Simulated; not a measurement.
What PBE and CCSD(T) cost for C6H10Zr

C6H10Zr has 17 atoms, and is taken here as neutral and with spin multiplicity 1. A run at the CCSD(T)/def2-SVP level (165 basis functions) took 2.6 s, on one NVIDIA H100 GPU and 2 threads of an AMD EPYC 7R13 (Zen 3), building on an earlier run. Every run below took under ten seconds.

Neighbour distances: Zr–C 2.47 to 2.49 Å, C–C 1.42 to 1.50 Å, Zr–H 1.87 to 1.88 Å, C–H 1.10 to 1.11 Å. Single points, computed with an electronic-structure code. Settings: no search from other starts.

Method     Basis                      Energy (hartree)  Correlation energy (hartree)  HOMO–LUMO gap (eV)  Dipole (D)  Wall time  Hardware                                            Notes
PBE-D4     def2-TZVP (286 functions)  −281.47316        –                             3.82                1.80        2.5 s      1 × NVIDIA H100 + 2 threads, AMD EPYC 7R13 (Zen 3)  core potential; started from an earlier run; also forces
B97M-V     def2-TZVP (286 functions)  −281.80480        –                             4.26                –           3.6 s      1 × NVIDIA H100 + 2 threads, AMD EPYC 7R13 (Zen 3)  core potential; started from an earlier run
r²SCAN-D4  def2-TZVP (286 functions)  −281.65340        –                             4.31                –           2.5 s      1 × NVIDIA H100 + 2 threads, AMD EPYC 7R13 (Zen 3)  core potential; started from an earlier run
HF         STO-3G (67 functions)      −3733.49190       –                             13.63               –           0.86 s     2 threads, AMD EPYC 7R13 (Zen 3)
LC-ωPBE    def2-TZVP (286 functions)  −281.61855        –                             10.50               –           2.6 s      1 × NVIDIA H100 + 2 threads, AMD EPYC 7R13 (Zen 3)  core potential; started from an earlier run
PBE0-D4    def2-TZVP (286 functions)  −281.48133        –                             5.88                –           2.4 s      1 × NVIDIA H100 + 2 threads, AMD EPYC 7R13 (Zen 3)  core potential; started from an earlier run
B2PLYP     def2-TZVP (286 functions)  −281.43753        –                             –                   –           2.8 s      1 × NVIDIA H100 + 2 threads, AMD EPYC 7R13 (Zen 3)  6 frozen orbitals; core potential; started from an earlier run
MP2        def2-TZVP (286 functions)  −280.91055        −1.29940                      –                   –           1.9 s      1 × NVIDIA H100 + 2 threads, AMD EPYC 7R13 (Zen 3)  6 frozen orbitals; core potential; started from an earlier run
RPA@PBE    def2-TZVP (286 functions)  −281.59787        −2.06663                      –                   –           3.0 s      1 × NVIDIA H100 + 2 threads, AMD EPYC 7R13 (Zen 3)  6 frozen orbitals; core potential; started from an earlier run
CCSD(T)    def2-SVP (165 functions)   −280.53517        −1.18689                      –                   –           2.6 s      1 × NVIDIA H100 + 2 threads, AMD EPYC 7R13 (Zen 3)  6 frozen orbitals; core potential; started from an earlier run

No ratio to PBE-D4/def2-TZVP is drawn for the higher levels, since the runs differ in settings.

The CCSD(T)/def2-SVP run was launched with:
    dft run in.yaml --threads 2 --pin off --events-out ev --progress --plain --max-ram 20480MiB --backend cuda --devices 0, --max-vram 18GiB

Times are wall-clock times, each measured once on a shared host, where other jobs can slow it. Other jobs may have used the GPU too. The program was a development build of December 2026, and later builds may differ in speed. Results belong to these settings; their convergence is not shown here.
